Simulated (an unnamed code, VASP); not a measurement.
RhAlO3: PBEsol and r²SCAN

The system is a crystal of composition RhAlO3. A relaxation of cell and atoms at the r²SCAN+rVV10 level (10 atoms, 6×6×6 k mesh) took 87 min in VASP, with 1 MPI rank on an Intel Xeon.

Starting cell: 10 atoms, space group R3c, edges of 5.307 Å, angles of 55.7°, 9.51 Å³ per atom. Relaxation of cell and atoms, run with VASP 6.6.1. Settings: plane waves to 660 eV with PAW (Al, O, Rh_pv); a 6×6×6 k mesh; no spin polarisation. r²SCAN+rVV10 took 87 min with 1 MPI rank on an Intel Xeon. Result: relaxed volume 9.49 Å³/atom, gap 2.13 eV.

The time of r²SCAN+rVV10 includes a first relaxation with PBE, which took 15 min.

Starting cell: 10 atoms, space group R3c, edges of 5.242 Å, angles of 58.7°, 9.89 Å³ per atom. Relaxation of cell and atoms, run with the unnamed code. Further output: fields on a grid. Settings: plane waves to 420 eV with PAW; a 6×6×6 k mesh; no spin polarisation; PBEsol. Result: relaxed volume 9.51 Å³/atom, gap 1.69 eV.

Each step of the r²SCAN+rVV10 run was launched with:
    mpirun -np 1 vasp_std > vasp.out

Each time is the wall time of a single run on a host shared with other jobs, which makes it rough. The unnamed code was a development build of December 2026. Gaps are read on the k mesh, which can miss the band edges. Results belong to these settings; their convergence is not shown here.
